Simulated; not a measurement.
# The cost of calculations on InH5SO3

InH5SO3 has 10 atoms, and is taken here as neutral and with spin multiplicity 1. A run at the r²SCAN-D4/def2-SVP level (111 basis functions) finished in 2.4 s, on 2 threads of an Arm Neoverse V2. Every run below took under ten seconds.

Neighbour distances include: In–S 2.74 Å, In–O 2.28 Å, S–O 1.48 to 1.62 Å, In–H 1.69 to 1.72 Å. Single points, computed with an electronic-structure code. Each run used 2 threads of an Arm Neoverse V2.
- r²SCAN-D4 (def2-SVP, 111 functions; no search from other starts; core potential): 2.4 s; energy −816.52913 hartree, HOMO–LUMO gap 5.14 eV
- HF (STO-3G, 56 functions): 0.54 s; energy −6300.26634 hartree

No cost ratio is given, since the runs differ in settings.

The r²SCAN-D4/def2-SVP run was launched with `dft run input.yaml --threads 2 --pin off --max-ram 5220MiB --events-out events.jsonl --progress --plain --runs-dir runs`.

Each time is the wall time of a single run on a shared host, where other jobs can slow it. The program was a development build of December 2026, and later builds may differ in speed. Unless noted, its times include a search for a lower state from other starts. Results belong to these settings; their convergence is not shown here.
